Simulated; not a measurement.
Li4Te3: results and run times by method

Li4Te3 has 7 atoms, and is taken here with a charge of −1 and with spin multiplicity 2. A run at the RPA@PBE/def2-TZVPD level (245 basis functions) took 22 s, on 4 threads of an Intel Xeon Platinum 8259CL (Cascade Lake), building on an earlier run. Every run below took under a minute.

Neighbour distances: Li–Te 2.58 to 2.65 Å, Li–Li 2.60 Å. Single points, computed with an electronic-structure code. Settings: unrestricted; no search from other starts. Each one ran with 4 threads of an Intel Xeon Platinum 8259CL (Cascade Lake).

Method     Basis                       Energy (hartree)  Correlation energy (hartree)  Wall time  Notes
LDA        def2-TZVPD (245 functions)  −832.84051        –                             8.0 s      core potential; started from an earlier run
PBE-D4     def2-TZVPD (245 functions)  −834.42854        –                             15 s       core potential; started from an earlier run; also forces
r²SCAN-D4  def2-TZVPD (245 functions)  −834.83974        –                             29 s       core potential; started from an earlier run
HF         STO-3G (101 functions)      −19671.26926      –                             2.7 s
PBE0-D4    def2-TZVPD (245 functions)  −834.50424        –                             20 s       core potential; started from an earlier run
B2PLYP     def2-TZVPD (245 functions)  −833.98385        –                             19 s       12 frozen orbitals; core potential; started from an earlier run
MP2        def2-TZVPD (245 functions)  −832.73694        −1.53331                      13 s       12 frozen orbitals; core potential; started from an earlier run
RPA@PBE    def2-TZVPD (245 functions)  −833.21959        −2.08761                      22 s       12 frozen orbitals; core potential; started from an earlier run

No ratio to PBE-D4/def2-TZVPD is drawn for the higher levels, since the runs differ in settings.

The RPA@PBE/def2-TZVPD run was launched with:
    dft run in.yaml --threads 4 --pin off --events-out ev --progress --plain --max-ram 4787MiB

Each time is the wall time of a single run on a host shared with other jobs, which makes it rough. The program was a development build of December 2026, and later builds may differ in speed. The results hold for the settings shown, and need not be converged.
